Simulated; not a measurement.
# CH4BFGe: results and run times by method

CH4BFGe (SMILES [CH3][Ge][BH]F) has 8 atoms, and is taken here as neutral and with spin multiplicity 3, which need not be its ground state. A run at the r²SCAN-D4/def2-SVP level (94 basis functions) took 2.9 s, on 2 threads of an Arm Neoverse V2. Every run below took under ten seconds.

Neighbour distances include: Ge–C 2.03 Å, B–Ge 2.01 Å, B–F 1.34 Å, C–H 1.09 Å. Single points, run with an electronic-structure code. Settings: unrestricted. Each run used 2 threads of an Arm Neoverse V2.
- r²SCAN-D4 (def2-SVP, 94 functions; no search from other starts): 2.9 s; energy −2241.70764 hartree
- HF (STO-3G, 37 functions): 0.22 s; energy −2213.88186 hartree

No cost ratio is given, since the runs differ in settings.

The r²SCAN-D4/def2-SVP run was launched with `dft run input.yaml --threads 2 --pin off --max-ram 4350MiB --events-out events.jsonl --progress --plain --runs-dir runs`.

Times are wall-clock times, each measured once on a host shared with other jobs, which makes it rough. The program was a development build of December 2026, and later builds may differ in speed. Unless noted, its times include a search for a lower state from other starts. Results belong to these settings; their convergence is not shown here.
